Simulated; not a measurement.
# AlH3BrF at 2 levels of theory: results, times and hardware

AlH3BrF has 6 atoms, and is taken here as neutral and with spin multiplicity 1. A geometry optimisation at the PBE0/def2-SVP level (79 basis functions) took 28 s, on 1 thread of an Arm Neoverse V2. Every run below took under a minute.

Neighbour distances at the start: Al–Br 2.38 Å, Al–H 1.58 Å, F–H 0.93 Å. No bond of normal length joins AlH2Br and HF, which come within 2.75 Å. Geometry optimisation, computed with an electronic-structure code. Settings: def2-SVP (79 functions). PBE0 took 28 s on 1 thread of an Arm Neoverse V2. Result: energy −2917.31772 hartree, dipole 1.44 D.

Neighbour distances at the start: Al–Br 2.39 Å, Al–H 1.59 Å, F–H 0.93 Å. No bond of normal length joins AlH2Br and HF, which come within 2.74 Å. Geometry optimisation, run with an electronic-structure code. Settings: def2-SVP (79 functions). PBE-D4 took 7.0 s on 1 thread of an AMD EPYC 9B45 (Zen 5). Result: energy −2917.20295 hartree, dipole 1.06 D.

The PBE0 run was launched with `dft run input.yaml --threads 1 --pin off --max-ram 2048MiB --backend cpu --events-out ev --progress --plain --runs-dir out`.

Times are wall-clock times, each measured once on a shared host, where other jobs can slow it. The times of the program are those of a development build of December 2026. Unless noted, its times include a search for a lower state from other starts. Results belong to these settings; their convergence is not shown here.
